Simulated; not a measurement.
Timings for BGe2H4Cl: r²SCAN, CCSD(T) and more

BGe2H4Cl has 8 atoms, and is taken here as neutral and with spin multiplicity 1. A run at the CCSD(T)/def2-SVP level (116 basis functions) took 15 s, on 2 threads of an Arm Neoverse V2. Every run below took under a minute.

Neighbour distances: Ge–Cl 2.42 to 2.59 Å, B–Ge 2.04 Å, Ge–H 1.56 to 1.57 Å, B–H 1.21 to 1.30 Å. Single points, computed with an electronic-structure code. Each one ran with 2 threads of an Arm Neoverse V2.

Method   Basis                       Energy (hartree)  Correlation energy (hartree)  HOMO–LUMO gap (eV)  Dipole (D)  Wall time  Notes
PBE0     def2-TZVPD (227 functions)  −4640.77346       –                             3.94                0.75        11 s       also forces
MP2      def2-TZVPP (225 functions)  −4638.05016       −0.79535                      –                   –           6.9 s      24 frozen orbitals
CCSD(T)  def2-SVP (116 functions)    −4637.26832       −0.72522                      –                   –           15 s       24 frozen orbitals

No ratio to PBE0/def2-TZVPD is drawn for MP2/def2-TZVPP or CCSD(T)/def2-SVP, since the runs differ in settings.

Another geometry was used too. Neighbour distances: Ge–Cl 2.32 to 2.44 Å, B–Ge 2.08 to 2.13 Å, Ge–H 1.57 Å, B–H 1.19 Å. Single point, computed with an electronic-structure code. Settings: def2-SVP (116 functions); no search from other starts. r²SCAN-D4 took 1.9 s on 2 threads of an Arm Neoverse V2. Result: energy −4640.70784 hartree.

The CCSD(T)/def2-SVP run was launched with:
    dft run input.yaml --threads 2 --pin off --max-ram 4350MiB --events-out events.jsonl --progress --plain --runs-dir runs

Times are wall-clock times, each measured once on a host shared with other jobs, which makes it rough. The times of the program are those of a development build of December 2026. Unless noted, its times include a search for a lower state from other starts. The results hold for the settings shown, and need not be converged.
